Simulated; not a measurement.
# What HF and r²SCAN cost for C2H4BeF

C2H4BeF has 8 atoms, and is taken here with a charge of +1 and with spin multiplicity 1. A run at the r²SCAN-D4/def2-SVP level (71 basis functions) took 2.7 s, on 1 thread of an Arm Neoverse N1.

Neighbour distances include: C–F 1.38 Å, Be–F 1.55 Å, C–C 1.32 Å, Be–C 1.98 to 2.13 Å. Single points, computed with an electronic-structure code. Hardware for each run: 1 thread of an Arm Neoverse N1.
- r²SCAN-D4 (def2-SVP, 71 functions; no search from other starts): 2.7 s; energy −192.59678 hartree
- HF (STO-3G, 24 functions): 0.22 s; energy −189.36451 hartree

No ratio is drawn from the two times, since the runs differ in settings.

The r²SCAN-D4/def2-SVP run was launched with `dft run input.yaml --threads 1 --pin off --max-ram 2610MiB --events-out events.jsonl --progress --plain --runs-dir runs`.

Each time is the wall time of a single run on a shared host, where other jobs can slow it. The program was a development build of December 2026, and later builds may differ in speed. Unless noted, its times include a search for a lower state from other starts. Results belong to these settings; their convergence is not shown here.
